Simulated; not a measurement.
# C2H4Al: results and run times by method

C2H4Al (SMILES [CH2]1[CH2][Al+]1) has 7 atoms, and is taken here with a charge of +1 and with spin multiplicity 3, which need not be its ground state. A run at the r²SCAN-D4/def2-SVP level (66 basis functions) finished in 4.8 s, on 1 thread of an Intel Xeon at 2.5 GHz (Skylake/Cascade Lake).

Neighbour distances: Al–C 2.05 Å, C–C 1.50 Å, C–H 1.09 Å. Single points, run with an electronic-structure code. Settings: unrestricted. Each run used 1 thread of an Intel Xeon at 2.5 GHz (Skylake/Cascade Lake).
- r²SCAN-D4 (def2-SVP, 66 functions; no search from other starts): 4.8 s; energy −320.47195 hartree
- HF (STO-3G, 23 functions): 0.44 s; energy −315.91878 hartree

No cost ratio is given, since the runs differ in settings.

The r²SCAN-D4/def2-SVP run was launched with `dft run input.yaml --threads 1 --pin off --max-ram 2610MiB --events-out events.jsonl --progress --plain --runs-dir runs`.

Times are wall-clock times, each measured once on a shared host, where other jobs can slow it. The times of the program are those of a development build of December 2026. Unless noted, its times include a search for a lower state from other starts. Results belong to these settings; their convergence is not shown here.
